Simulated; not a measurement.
# Si2H4OCl: results and run times by method

Si2H4OCl (SMILES O[Si]([SiH3])Cl) has 8 atoms, and is taken here as neutral and with spin multiplicity 2. A run at the CCSD(T)/def2-TZVPP level (213 basis functions) finished in 3.1 min, on 4 threads of an Arm Neoverse V2.

Neighbour distances include: Si–Cl 2.08 Å, Si–Si 2.35 Å, Si–O 1.65 Å, Si–H 1.49 Å. Single points, computed with an electronic-structure code. Settings: unrestricted. Each run used 4 threads of an Arm Neoverse V2.

| Method | Basis | Energy (hartree) | Correlation energy (hartree) | Dipole (D) | Wall time | Notes |
| --- | --- | --- | --- | --- | --- | --- |
| LDA | def2-TZVPP (213 functions) | −1112.56460 | – | – | 1.2 s |  |
| BLYP-D4 | def2-TZVPP (213 functions) | −1116.92587 | – | – | 2.2 s |  |
| B97M-V | def2-TZVPP (213 functions) | −1116.64170 | – | – | 11 s |  |
| r²SCAN-D4 | def2-TZVPP (213 functions) | −1116.81789 | – | 0.95 | 5.5 s | also forces |
| HSE06-D4 | def2-TZVPP (213 functions) | −1116.43932 | – | – | 4.3 s |  |
| LC-ωPBE | def2-TZVPP (213 functions) | −1116.58015 | – | – | 3.5 s |  |
| PBE0-D4 | def2-TZVPP (213 functions) | −1116.46401 | – | – | 3.8 s |  |
| PBE-QIDH | def2-TZVPP (213 functions) | −1116.19129 | – | – | 5.0 s | 16 frozen orbitals |
| MP2 | def2-QZVPP (387 functions) | −1115.43405 | −0.70868 | – | 17 s | 16 frozen orbitals |
| RPA@PBE | def2-TZVPP (213 functions) | −1115.75022 | −1.12072 | – | 4.5 s | 16 frozen orbitals |
| CCSD(T) | def2-TZVPP (213 functions) | −1115.41841 | −0.72780 | – | 3.1 min | 16 frozen orbitals |

No ratio to LDA/def2-TZVPP is drawn for the higher levels, because of different settings or searches for a lower state.

The CCSD(T)/def2-TZVPP run was launched with `dft run in.yaml --threads 4 --pin off --events-out ev --progress --plain --max-ram 10444MiB`.

Each time is the wall time of a single run on a shared host, where other jobs can slow it. The program was a development build of December 2026, and later builds may differ in speed. Unless noted, its times include a search for a lower state from other starts. Results belong to these settings; their convergence is not shown here.
